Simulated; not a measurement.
What PBE and r²SCAN cost for Sr4Ni8O4

The system is an interface cell of composition Sr4Ni8O4. A relaxation of the atoms at the r²SCAN+rVV10 level (16 atoms, 8×8×1 k mesh) took 28 min, on 6 threads of an Intel Xeon Platinum 8259CL (Cascade Lake).

Starting cell: 16 atoms, edges of 3.635, 3.635 and 27.743 Å, angles of 90°. Relaxations of the atoms, run with an electronic-structure code. Further output: populations. Settings: plane waves to 500 eV with PAW (an earlier set); an 8×8×1 k mesh; spin-polarised.

Method        Gap (eV)  Net moment (μB)  Wall time  Hardware
r²SCAN+rVV10  none      6.20             28 min     6 threads, Intel Xeon Platinum 8259CL (Cascade Lake)
r²SCAN+rVV10  none      6.20             3.5 min    1 × NVIDIA H100 + 2 threads, AMD EPYC 7R13 (Zen 3)

No cost ratio is given, since the runs differ in hardware.

Another structure of this composition, at the start: 16 atoms, edges of 3.641, 3.641 and 27.771 Å, angles of 90°. Relaxation of the atoms, computed with an electronic-structure code. Further output: populations. Settings: plane waves to 420 eV with PAW (an earlier set); a 10×10×1 k mesh; spin-polarised. PBE-D3(BJ) took 90 s on one NVIDIA H100 GPU and 2 threads of an AMD EPYC 7R13 (Zen 3). Result: no gap, net moment 5.33 μB.

The r²SCAN+rVV10 (CPU) run was launched with:
    dft run input.yaml --threads 6 --pin off --max-ram 17408MiB --backend cpu --events-out ev --progress --plain --runs-dir out

Each time is the wall time of a single run on a shared host, where other jobs can slow it. Other jobs may have used the GPU too. The program was a development build of December 2026, and later builds may differ in speed. With spin, its times can include a search for a lower state. Some runs may not have reached the lowest state. The results hold for the settings shown, and need not be converged.
